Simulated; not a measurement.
# C3H9BCl3OP: results and run times by method

C3H9BCl3OP has 18 atoms, and is taken here as neutral and with spin multiplicity 3, which need not be its ground state. A run at the PBE0-D4/def2-TZVP level (357 basis functions) took 2.2 min, on 4 threads of an Intel Xeon at 2.5 GHz. Every run below took under five minutes.

Neighbour distances include: P–O 1.57 Å, B–Cl 1.82 to 1.89 Å, C–P 1.80 Å, B–O 1.51 Å. Single points, run with an electronic-structure code. Settings: def2-TZVP (357 functions); unrestricted; no search from other starts. Each one ran with 4 threads of an Intel Xeon at 2.5 GHz.

| Method | Energy (hartree) | Wall time | Notes |
| --- | --- | --- | --- |
| PBE-D4 | −1940.89342 | 78 s | started from an earlier run |
| r²SCAN-D4 | −1941.63990 | 2.6 min | started from an earlier run |
| PBE0-D4 | −1941.03361 | 2.2 min |  |

No ratio to PBE-D4 is drawn for r²SCAN-D4 or PBE0-D4, because of different settings or a start from an earlier run.

The PBE0-D4 run was launched with `dft run in.yaml --threads 4 --pin off --events-out ev --progress --plain --max-ram 4787MiB`.

Times are wall-clock times, each measured once on a shared host, where other jobs can slow it. The times of the program are those of a development build of December 2026. The results hold for the settings shown, and need not be converged.
